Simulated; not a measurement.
# The cost of calculations on GeSi2HF

GeSi2HF (SMILES F[Si]1=[Ge]=[SiH]1) has 5 atoms, and is taken here as neutral and with spin multiplicity 3, which need not be its ground state. A run at the PBE0/def2-TZVPD level (189 basis functions) needed 18 s, on 2 threads of an Intel Xeon Platinum 8375C (Ice Lake).

Neighbour distances: Ge–Si 2.35 to 2.41 Å, Si–Si 2.13 Å, Si–F 1.62 Å, Si–H 1.50 Å. Single point, computed with an electronic-structure code. Settings: def2-TZVPD (189 functions); unrestricted. PBE0 took 18 s on 2 threads of an Intel Xeon Platinum 8375C (Ice Lake). Result: energy −2755.82571 hartree.

Another geometry was used too. Neighbour distances: Ge–Si 2.33 to 2.39 Å, Si–Si 2.24 Å, Si–F 1.66 Å, Si–H 1.48 Å. Single point, computed with an electronic-structure code. Settings: def2-SVP (87 functions); unrestricted; no search from other starts. r²SCAN-D4 took 2.6 s on 2 threads of an Intel Xeon Platinum 8375C (Ice Lake). Result: energy −2755.74229 hartree.

The PBE0/def2-TZVPD run was launched with `dft run input.yaml --threads 2 --pin off --max-ram 4350MiB --events-out events.jsonl --progress --plain --runs-dir runs`.

Each time is the wall time of a single run on a shared host, where other jobs can slow it. The program was a development build of December 2026, and later builds may differ in speed. Unless noted, its times include a search for a lower state from other starts. Results belong to these settings; their convergence is not shown here.
